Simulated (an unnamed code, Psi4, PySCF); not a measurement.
# How long does CCSD(T) take for CH3FMg?

CH3FMg (SMILES [CH3][Mg][F]) has 6 atoms, and is taken here as neutral and with spin multiplicity 1. A run at the CCSD(T)/def2-QZVPP level (267 basis functions) needed 50 s in the unnamed code, on 4 threads of an Arm Neoverse V1.

Neighbour distances: Mg–F 1.76 Å, Mg–C 2.07 Å, C–H 1.09 Å. Single points, run with the unnamed code. Hardware for each run: 4 threads of an Arm Neoverse V1.

| Method | Basis | Energy (hartree) | Correlation energy (hartree) | HOMO–LUMO gap (eV) | Dipole (D) | Wall time | Notes |
| --- | --- | --- | --- | --- | --- | --- | --- |
| BLYP-D4 | def2-TZVPP (136 functions) | −339.93772 | – | 4.53 | – | 0.70 s |  |
| revPBE-D4 | def2-TZVPP (136 functions) | −339.87005 | – | 4.65 | – | 0.65 s |  |
| B97M-V | def2-TZVPP (136 functions) | −339.87254 | – | 4.90 | – | 2.6 s |  |
| r²SCAN-D4 | def2-TZVPP (136 functions) | −339.85983 | – | 5.28 | 1.94 | 1.5 s | also forces |
| CAM-B3LYP-D4 | def2-TZVPP (136 functions) | −339.91303 | – | 8.62 | – | 0.95 s |  |
| HSE06-D4 | def2-TZVPP (136 functions) | −339.68879 | – | 5.79 | – | 0.90 s |  |
| PBE0-D4 | def2-TZVPP (136 functions) | −339.70120 | – | 6.54 | – | 0.75 s |  |
| PBE-QIDH | def2-TZVPP (136 functions) | −339.64989 | – | – | – | 1.1 s | 3 frozen orbitals |
| MP2 | x2c-TZVPPall (136 functions) | −339.66561 | −0.48044 | – | – | 1.3 s | 7 frozen orbitals; also forces |
| RPA@PBE | def2-TZVPP (136 functions) | −339.74931 | −0.99995 | – | – | 1.5 s | 3 frozen orbitals |
| CCSD(T) | def2-TZVPP (136 functions) | −339.45672 | −0.67870 | – | – | 4.2 s | 3 frozen orbitals |
| CCSD(T) | def2-QZVPP (267 functions) | −339.55249 | −0.75772 | – | – | 50 s | 3 frozen orbitals |

With matching settings and hardware, PBE-QIDH/def2-TZVPP took about 0.45 times as long as B97M-V/def2-TZVPP, RPA@PBE/def2-TZVPP about 0.59 times and CCSD(T)/def2-TZVPP about 1.6 times. A ratio under one can come from fewer iterations or a quieter host. No ratio to B97M-V/def2-TZVPP is drawn for the other higher levels, because of different settings or a very short run.

Another geometry was used too. Neighbour distances: Mg–F 1.72 Å, Mg–C 2.03 Å, C–H 1.09 Å. Single points, run with Psi4 1.11.

| Method | Basis | Energy (hartree) | Correlation energy (hartree) | HOMO–LUMO gap (eV) | Dipole (D) | Hardware | Notes |
| --- | --- | --- | --- | --- | --- | --- | --- |
| PBE0 | def2-SVP (61 functions) | −339.45673 | – | 6.63 | 1.98 | 1 thread, Intel Xeon 6975P-C (Granite Rapids) | also forces |
| PBE0-2 | jun-cc-pVTZ (163 functions) | −339.52115 | – | – | – | 1 thread, AMD EPYC 9R45 (Zen 5) | 7 frozen orbitals; density fitting; density fitting for correlation |
| CCSD(T) | 6-31G** (61 functions) | −339.09139 | −0.38844 | – | – | 1 thread, AMD EPYC 9R45 (Zen 5) | 3 frozen orbitals |

No ratio to PBE0/def2-SVP is drawn for PBE0-2/jun-cc-pVTZ or CCSD(T)/6-31G**, since the runs differ in hardware and settings. A busy host probably lengthened the run of CCSD(T)/6-31G**.

Neighbour distances: Mg–F 1.76 Å, Mg–C 2.07 Å, C–H 1.09 Å. Single points, run with PySCF 2.14.0. Settings: def2-TZVPP (136 functions). Hardware for each run: 1 thread of an Arm Neoverse V2.

| Method | Energy (hartree) | Correlation energy (hartree) | HOMO–LUMO gap (eV) | Dipole (D) | Notes |
| --- | --- | --- | --- | --- | --- |
| PBE-D4 | −339.67735 | – | 4.66 | 2.05 |  |
| r²SCAN-D4 | −339.85983 | – | 5.28 | 1.94 |  |
| ωB97M-V | −339.89127 | – | 10.00 | 1.95 |  |
| B2PLYP | −339.79962 | – | – | – | 3 frozen orbitals |
| CCSD(T) | −339.45673 | −0.67869 | – | – | 3 frozen orbitals |

No ratio to PBE-D4 is drawn for the higher levels, since the runs differ in settings.

The CCSD(T)/def2-QZVPP run was launched with `dft run in.yaml --threads 4 --pin off --events-out ev --progress --plain --max-ram 10444MiB`.

Times are wall-clock times, each measured once on a shared host, where other jobs can slow it. The unnamed code was a development build of December 2026, and later builds may differ in speed. Unless noted, its times include a search for a lower state from other starts. The results hold for the settings shown, and need not be converged.
